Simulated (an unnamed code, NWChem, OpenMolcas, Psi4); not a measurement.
What CCSD(T) cost for GeH3O2F

GeH3O2F (SMILES [OH][GeH]([OH])[F]) has 7 atoms, and is taken here as neutral and with spin multiplicity 1. A run at the CCSD(T)/def2-SVP level (89 basis functions) finished in 29 s in the unnamed code, on 1 thread of an Arm Neoverse V2.

Neighbour distances: Ge–F 1.74 Å, Ge–O 1.75 to 1.76 Å, Ge–H 1.52 Å, O–H 0.96 Å. Single points, computed with the unnamed code. Settings: def2-SVP (89 functions). Each run used 1 thread of an Arm Neoverse V2.

Method   Energy (hartree)  Correlation energy (hartree)  HOMO–LUMO gap (eV)  Wall time  Notes
BLYP     −2328.73785       –                             6.66                5.7 s
SVWN5    −2323.86244       –                             6.78                4.2 s
r²SCAN   −2328.60297       –                             7.75                12 s
HF       −2325.90258       –                             17.67               2.7 s
HSE06    −2328.19758       –                             8.88                7.5 s
PBE0     −2328.20705       –                             9.66                7.5 s
ωB97M-V  −2328.53581       –                             13.97               62 s
B2PLYP   −2328.14706       –                             –                   11 s       12 frozen orbitals
MP2      −2326.69351       −0.79093                      –                   3.3 s      12 frozen orbitals
RPA@PBE  −2327.00260       −1.15673                      –                   11 s       12 frozen orbitals
CCSD(T)  −2326.71739       −0.81482                      –                   29 s       12 frozen orbitals

With matching settings and hardware, ωB97M-V took about 11 times as long as BLYP, B2PLYP about 2.0 times and RPA@PBE about 1.8 times. No ratio to BLYP is drawn for r²SCAN, MP2 or CCSD(T), since the runs differ in settings. MP2 gives 97 % of the correlation energy of CCSD(T).

The geometry is the same as above. Single points, run with Psi4 1.11. Settings: def2-SVP (89 functions).

Method      Energy (hartree)  Correlation energy (hartree)  HOMO–LUMO gap (eV)  Dipole (D)  Hardware                                       Notes
revPBE      −2328.47424       –                             6.84                1.18        1 thread, Intel Xeon 6975P-C (Granite Rapids)  also forces
TPSS        −2328.71745       –                             7.13                1.20        1 thread, Intel Xeon 6975P-C (Granite Rapids)  also forces
HF          −2325.90258       –                             17.67               1.29        1 thread, AMD EPYC 9R45 (Zen 5)                also forces
HSE06       −2328.22233       –                             8.84                1.21        1 thread, AMD EPYC 9R45 (Zen 5)                also forces
DSD-PBEP86  −2327.47120       –                             –                   –           1 thread, AMD EPYC 9R45 (Zen 5)                12 frozen orbitals; density fitting for correlation
MP2         −2326.69351       −0.79093                      –                   –           1 thread, AMD EPYC 9R45 (Zen 5)                12 frozen orbitals
MP3         −2326.68301       −0.78044                      –                   –           1 thread, AMD EPYC 9R45 (Zen 5)                12 frozen orbitals
CCSD(T)     −2326.71739       −0.81482                      –                   –           1 thread, Intel Xeon 6975P-C (Granite Rapids)  12 frozen orbitals

MP2 gives 97 % of the correlation energy of CCSD(T).

The geometry is the same as above. Single points, computed with OpenMolcas 26.06. Settings: def2-SVP (89 functions). Hardware for each run: 1 thread of an Arm Neoverse V1.

Method   Energy (hartree)  Correlation energy (hartree)  HOMO–LUMO gap (eV)  Dipole (D)  Notes
PBE      −2328.15232       –                             6.81                1.19        also forces
r²SCAN   −2328.60286       –                             7.75                1.21        also forces
HF       −2325.90258       –                             17.67               1.29        also forces
B3LYP    −2328.76544       –                             8.95                1.20        also forces
B2PLYP   −2328.14706       –                             –                   –           12 frozen orbitals
MP2      −2326.69351       −0.79093                      –                   –           12 frozen orbitals
CCSD(T)  −2326.71739       −0.81482                      –                   –           12 frozen orbitals

MP2 gives 97 % of the correlation energy of CCSD(T).

The geometry is the same as above. Single points, run with NWChem 7.3.0. Settings: def2-SVP (89 functions). Each one ran with 1 thread of an Intel Xeon 6975P-C (Granite Rapids).

Method   Energy (hartree)  Correlation energy (hartree)  HOMO–LUMO gap (eV)  Dipole (D)  Notes
PBE      −2328.15232       –                             6.81                1.19        also forces
HF       −2325.90258       –                             –                   –           also forces
B3LYP    −2328.76544       –                             8.95                1.20        also forces
MP2      −2326.69351       −0.79093                      –                   –           12 frozen orbitals; also forces
CCSD(T)  −2326.71739       −0.81482                      –                   –           12 frozen orbitals

With matching settings and hardware, B3LYP took about as long as PBE. No ratio to PBE is drawn for MP2 or CCSD(T), since the runs differ in settings. MP2 gives 97 % of the correlation energy of CCSD(T).

The CCSD(T) (unnamed code) run was launched with:
    dft run in.yaml --threads 1 --pin off --max-ram 3480MiB --events-out events.jsonl --progress --plain --runs-dir runs

Each time is the wall time of a single run on a host shared with other jobs, which makes it rough. The unnamed code was a development build of December 2026, and later builds may differ in speed. Unless noted, its times include a search for a lower state from other starts. Results belong to these settings; their convergence is not shown here.
